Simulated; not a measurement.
# The cost of calculations on CH6N2OW

CH6N2OW (SMILES [CH3][W](=[NH])(=[NH])[OH]) has 11 atoms, and is taken here as neutral and with spin multiplicity 1. A run at the CCSD(T)/def2-TZVPP level (264 basis functions) took 3.5 min, on 4 threads of an Intel Xeon Platinum 8488C (Sapphire Rapids).

Neighbour distances include: W–O 1.90 Å, W–N 1.75 Å, W–C 2.12 Å, O–H 0.96 Å. Single points, computed with an electronic-structure code. Settings: core potential. Hardware for each run: 4 threads of an Intel Xeon Platinum 8488C (Sapphire Rapids).

| Method | Basis | Energy (hartree) | Correlation energy (hartree) | HOMO–LUMO gap (eV) | Dipole (D) | Wall time | Notes |
| --- | --- | --- | --- | --- | --- | --- | --- |
| LDA | def2-TZVPP (264 functions) | −291.83718 | – | 4.29 | – | 1.1 s |  |
| revPBE-D4 | def2-TZVPP (264 functions) | −293.78579 | – | 4.35 | – | 1.6 s |  |
| B97M-V | def2-TZVPP (264 functions) | −293.70460 | – | 4.83 | – | 6.0 s |  |
| r²SCAN-D4 | def2-TZVPP (264 functions) | −293.67122 | – | 4.74 | 1.25 | 3.3 s | also forces |
| B3LYP | def2-TZVPP (264 functions) | −293.77440 | – | – | – | 2.3 s |  |
| HSE06-D4 | def2-TZVPP (264 functions) | −293.46825 | – | 5.73 | – | 2.6 s |  |
| PBE0-D4 | def2-TZVPP (264 functions) | −293.48049 | – | 6.52 | – | 2.4 s |  |
| PBE-QIDH | def2-TZVPP (264 functions) | −293.34526 | – | – | – | 5.5 s | 4 frozen orbitals |
| MP2 | def2-QZVPP (489 functions) | −293.16191 | −1.48005 | – | – | 18 s | 4 frozen orbitals |
| RPA@PBE | def2-TZVPP (264 functions) | −293.59328 | −1.99996 | – | – | 5.5 s | 4 frozen orbitals |
| CCSD(T) | def2-TZVPP (264 functions) | −293.06796 | −1.39806 | – | – | 3.5 min | 4 frozen orbitals |

At the same numerical settings on the same kind of machine, PBE-QIDH/def2-TZVPP took about 5.0 times as long as LDA/def2-TZVPP, RPA@PBE/def2-TZVPP about 5.0 times and CCSD(T)/def2-TZVPP about 190 times. No ratio to LDA/def2-TZVPP is drawn for r²SCAN-D4/def2-TZVPP or MP2/def2-QZVPP, since the runs differ in settings.

The CCSD(T)/def2-TZVPP run was launched with `dft run in.yaml --threads 4 --pin off --events-out ev --progress --plain --max-ram 10444MiB`.

Times are wall-clock times, each measured once on a host shared with other jobs, which makes it rough. The times of the program are those of a development build of December 2026. Unless noted, its times include a search for a lower state from other starts. The results hold for the settings shown, and need not be converged.
